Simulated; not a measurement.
# Timings for AlB2H6: r²SCAN and PBE0

AlB2H6 has 9 atoms, and is taken here with a charge of −1 and with spin multiplicity 3, which need not be its ground state. A run at the PBE0/def2-TZVPD level (171 basis functions) finished in 3.9 s, on 2 threads of an Intel Xeon 6975P-C (Granite Rapids).

Neighbour distances: Al–B 2.14 Å, B–B 1.60 Å, Al–H 1.62 to 1.64 Å, B–H 1.22 to 1.27 Å. Single point, computed with an electronic-structure code. Settings: def2-TZVPD (171 functions); unrestricted. PBE0 took 3.9 s on 2 threads of an Intel Xeon 6975P-C (Granite Rapids). Result: energy −295.48665 hartree.

Neighbour distances: Al–B 2.14 Å, B–B 1.60 Å, Al–H 1.62 to 1.64 Å, B–H 1.22 to 1.27 Å. Single point, run with an electronic-structure code. Settings: def2-SVPD (112 functions); unrestricted; no search from other starts. r²SCAN-D4 took 1.4 s on 2 threads of an Intel Xeon 6975P-C (Granite Rapids). Result: energy −295.48192 hartree.

The highest filled level lies above zero in at least one run, where the extra charge is then held only by the finite basis.

The PBE0/def2-TZVPD run was launched with `dft run input.yaml --threads 2 --pin off --max-ram 4350MiB --events-out events.jsonl --progress --plain --runs-dir runs`.

Times are wall-clock times, each measured once on a shared host, where other jobs can slow it. The program was a development build of December 2026, and later builds may differ in speed. Unless noted, its times include a search for a lower state from other starts. The results hold for the settings shown, and need not be converged.
